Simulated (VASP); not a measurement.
# ZnCl3 at 3 levels of theory: results, times and hardware

The system is a crystal of composition ZnCl3. A run at the r²SCAN level (8 atoms, 6×6×8 k mesh) took 37 min in VASP, with 1 MPI rank on an Intel Xeon (Emerald Rapids).

Cell: 8 atoms, space group P6_3/m, edges of 9.806, 9.806 and 2.910 Å, angles of 90°, 90° and 120°, 30.28 Å³ per atom. Single points with forces and stress, computed with VASP 6.6.1. Settings: a 3×3×9 k mesh; no spin polarisation.
- PBE (plane waves to 500 eV with PAW (Cl, Zn)): 2.8 min with 1 MPI rank on an AMD EPYC 9R45 (Zen 5); no gap, pressure 0.6 GPa, largest force 0.023 eV/Å
- RPBE (plane waves to 520 eV with PAW (Cl, Zn)): 9.9 min with 1 MPI rank on an AMD EPYC 7R13 (Zen 3); no gap, pressure 2.1 GPa, largest force 0.159 eV/Å

No ratio is drawn from the two times, since the runs differ in hardware and settings.

Another cell: 8 atoms, space group P6_3/m, edges of 7.194, 7.194 and 4.082 Å, angles of 90°, 90° and 60°, 22.87 Å³ per atom. Single point with forces and stress, computed with VASP 6.6.1. Settings: plane waves to 520 eV with PAW (Cl, Zn); a 6×6×8 k mesh; no spin polarisation. r²SCAN took 37 min with 1 MPI rank on an Intel Xeon (Emerald Rapids). Result: no gap, pressure −4.4 GPa, largest force 0.387 eV/Å.

The time of r²SCAN includes a first step with PBE, which took 7.0 min.

Each step of the r²SCAN run was launched with `mpirun -np 1 vasp_std > vasp.out`.

Times are wall-clock times, each measured once on a host shared with other jobs, which makes it rough. Results belong to these settings; their convergence is not shown here.
